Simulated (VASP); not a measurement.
How long does r²SCAN take for PN2H9O4?

The system is a periodic cell of composition PN2H9O4. A run at the r²SCAN level (64 atoms, 2×3×3 k mesh) needed 4.9 min in VASP, on one NVIDIA H100 GPU and 4 MPI ranks on an AMD EPYC 7R13 (Zen 3). Every run below took under ten minutes.

Cell: 64 atoms, space group P2_1/c, edges of 10.694, 6.644 and 7.845 Å, angles of 90°, 111.1° and 90°, 8.13 Å³ per atom. Single points with forces, stress and field gradients, run with VASP 6.6.1. Settings: a 2×3×3 k mesh; no spin polarisation.

Method  Basis                     Gap (eV)  Pressure (GPa)  Largest force (eV/Å)  Wall time  Hardware
PBE     PAW (H, N, O, P), 520 eV  4.84      0.0             0.154                 1.9 min    1 × NVIDIA H100 + 1 MPI rank, AMD EPYC 7R13 (Zen 3)
r²SCAN  PAW (H, N, O, P), 580 eV  5.33      −4.2            0.758                 4.9 min    1 × NVIDIA H100 + 4 MPI ranks, AMD EPYC 7R13 (Zen 3)

No cost ratio is given, since the runs differ in hardware and settings. The time of r²SCAN includes a first step with PBE, which took 2.2 min. A busy host probably lengthened the runs of PBE and r²SCAN.

Each step of the r²SCAN run was launched with:
    mpirun -np 4 vasp_std > vasp.out

Times are wall-clock times, each measured once on a shared host, where other jobs can slow it. Other jobs may have used the GPU too. Gaps are read on the k mesh, which can miss the band edges. The results hold for the settings shown, and need not be converged.
